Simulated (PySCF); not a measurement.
# YbNH3 at 2 levels of theory: results, times and hardware

YbNH3 has 5 atoms, and is taken here with a charge of +2 and with spin multiplicity 1. A run at the ωB97X level (110 basis functions) took 7.4 s in PySCF, on 2 threads of an Intel Xeon at 2.6 GHz (Ice Lake), building on an earlier run. Every run below took under ten seconds.

Neighbour distances: Yb–N 2.42 Å, N–H 1.03 Å. Single points with forces, run with PySCF 2.14.0. Settings: Yb def2-SVP with ECP28, N def2-SVP, H def2-SVP (110 functions); density fitting; started from an earlier run. Hardware for each run: 2 threads of an Intel Xeon at 2.6 GHz (Ice Lake).
- TPSS: 9.8 s; energy −1215.19701 hartree, HOMO–LUMO gap 2.50 eV
- ωB97X: 7.4 s; energy −1215.26832 hartree, HOMO–LUMO gap 10.92 eV

No cost ratio is given, because of a start from an earlier run.

The ωB97X run was launched with `OMP_NUM_THREADS=2 python run.py`.

Times are wall-clock times, each measured once on a host shared with other jobs, which makes it rough. The results hold for the settings shown, and need not be converged.
